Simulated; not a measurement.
How long does r²SCAN take for LuSc3As4?

The system is a crystal of composition LuSc3As4. A run at the r²SCAN level (8 atoms, 6×6×6 k mesh) took 23 s, on 2 threads of an Arm Neoverse V2. Every run below took under a minute.

Cell: 8 atoms, space group Pm-3m, edges of 5.524 Å, angles of 90°, 21.06 Å³ per atom. Single points with forces, stress and bands on a path, run with an electronic-structure code. Settings: a 6×6×6 k mesh; no spin polarisation. Hardware for each run: 2 threads of an Arm Neoverse V2.

Method  Basis        Gap (eV)  Pressure (GPa)  Wall time
PBE     PAW, 420 eV  none      0.8             9.0 s
r²SCAN  PAW, 500 eV  none      0.2             23 s

No cost ratio is given, since the runs differ in settings.

The r²SCAN run was launched with:
    dft run input.yaml --threads 2 --pin off --max-ram 3686MiB --backend cpu --events-out ev --progress --plain --runs-dir out

Times are wall-clock times, each measured once on a host shared with other jobs, which makes it rough. The times of the program are those of a development build of December 2026. The results hold for the settings shown, and need not be converged.
